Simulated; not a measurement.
# What PBE and RPA@PBE cost for CuBr2

CuBr2 has 3 atoms, and is taken here with a charge of −1 and with spin multiplicity 5, which need not be its ground state. A run at the RPA@PBE/def2-TZVPD level (162 basis functions) needed 67 s, on 4 threads of an Arm Neoverse V1, building on an earlier run. Every run below took under five minutes.

Neighbour distances: Cu–Br 2.49 Å. Single points, computed with an electronic-structure code. Settings: def2-TZVPD (162 functions); unrestricted; no search from other starts; started from an earlier run. Each run used 4 threads of an Arm Neoverse V1.

| Method | Energy (hartree) | Correlation energy (hartree) | Wall time | Notes |
| --- | --- | --- | --- | --- |
| PBE-D4 | −6787.75059 | – | 45 s |  |
| revPBE-D4 | −6788.22890 | – | 42 s |  |
| B97M-V | −6787.48978 | – | 2.6 min |  |
| r²SCAN-D4 | −6788.72194 | – | 57 s |  |
| HF | −6783.75573 | – | 25 s |  |
| PBE0-D4 | −6787.91853 | – | 22 s |  |
| ωB97X-V | −6788.09672 | – | 60 s |  |
| B2PLYP | −6787.66656 | – | 63 s | 27 frozen orbitals |
| MP2 | −6784.61825 | −0.86252 | 23 s | 27 frozen orbitals |
| RPA@PBE | −6784.96592 | −1.38492 | 67 s | 27 frozen orbitals |

No ratio to PBE-D4 is drawn for the higher levels, because of a start from an earlier run. The highest filled level lies above zero in at least one run, where the extra charge is then held only by the finite basis.

The RPA@PBE run was launched with `dft run in.yaml --threads 4 --pin off --events-out ev --progress --plain --max-ram 3916MiB`.

Each time is the wall time of a single run on a host shared with other jobs, which makes it rough. The program was a development build of December 2026, and later builds may differ in speed. Results belong to these settings; their convergence is not shown here.
